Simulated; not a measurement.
# CH3LiZn: results and run times by method

CH3LiZn has 6 atoms, and is taken here as neutral and with spin multiplicity 1. A run at the CCSD(T)/def2-TZVPP level (156 basis functions) needed 19 s, on 2 threads of an AMD EPYC 7R43 (Zen 3). Every run below took under a minute.

Neighbour distances: Li–Zn 2.77 Å, Li–C 1.99 Å, C–H 1.10 Å. Single points, computed with an electronic-structure code. Settings: def2-TZVPP (156 functions). Each run used 2 threads of an AMD EPYC 7R43 (Zen 3).
- PBE-D4: 1.6 s; energy −1826.46637 hartree
- r²SCAN-D4: 3.0 s; energy −1826.75982 hartree
- B3LYP-D4: 2.3 s; energy −1826.88689 hartree
- PBE0-D4: 2.0 s; energy −1826.49065 hartree, HOMO–LUMO gap 3.78 eV
- ωB97M-V: 6.0 s; energy −1826.67537 hartree
- CCSD(T) (10 frozen orbitals): 19 s; energy −1825.57681 hartree, correlation energy −0.73599 hartree

With matching settings and hardware, r²SCAN-D4 took about 1.8 times as long as PBE-D4, ωB97M-V about 3.6 times and CCSD(T) about 11 times.

The CCSD(T) run was launched with `dft run in.yaml --threads 2 --pin off --events-out ev --progress --plain --max-ram 4352MiB`.

Times are wall-clock times, each measured once on a shared host, where other jobs can slow it. The program was a development build of December 2026, and later builds may differ in speed. Unless noted, its times include a search for a lower state from other starts. Results belong to these settings; their convergence is not shown here.
